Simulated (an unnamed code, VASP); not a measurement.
# Timings for CsAuBr2: PBEsol and r²SCAN

The system is a crystal of composition CsAuBr2. A relaxation of cell and atoms at the r²SCAN+rVV10 level (8 atoms, 6×6×6 k mesh) needed 1.7 min in the unnamed code, on 2 threads of an AMD EPYC 7R13 (Zen 3).

Starting cell: 8 atoms, space group I4_1/amd, edges of 7.768 Å, angles of 125.4°, 125.4° and 80.9°, 37.55 Å³ per atom. Relaxation of cell and atoms, run with the unnamed code. Settings: plane waves to 500 eV with PAW; a 6×6×6 k mesh; no spin polarisation. r²SCAN+rVV10 took 1.7 min on 2 threads of an AMD EPYC 7R13 (Zen 3). Result: relaxed volume 37.49 Å³/atom, gap 2.77 eV.

The cell is the same as at the start above. Single point with forces, stress and fields on a grid, run with VASP 6.6.1. Settings: plane waves to 500 eV with PAW (Au, Br, Cs_sv); a 4×4×4 k mesh; no spin polarisation; PBEsol. Result: gap 2.38 eV, pressure 0.0 GPa.

The r²SCAN+rVV10 run was launched with `dft run input.yaml --threads 2 --pin off --max-ram 29491MiB --backend cpu --events-out ev --progress --plain --runs-dir out`.

Times are wall-clock times, each measured once on a host shared with other jobs, which makes it rough. The times of the unnamed code are those of a development build of December 2026. Gaps are read on the k mesh, which can miss the band edges. The results hold for the settings shown, and need not be converged.
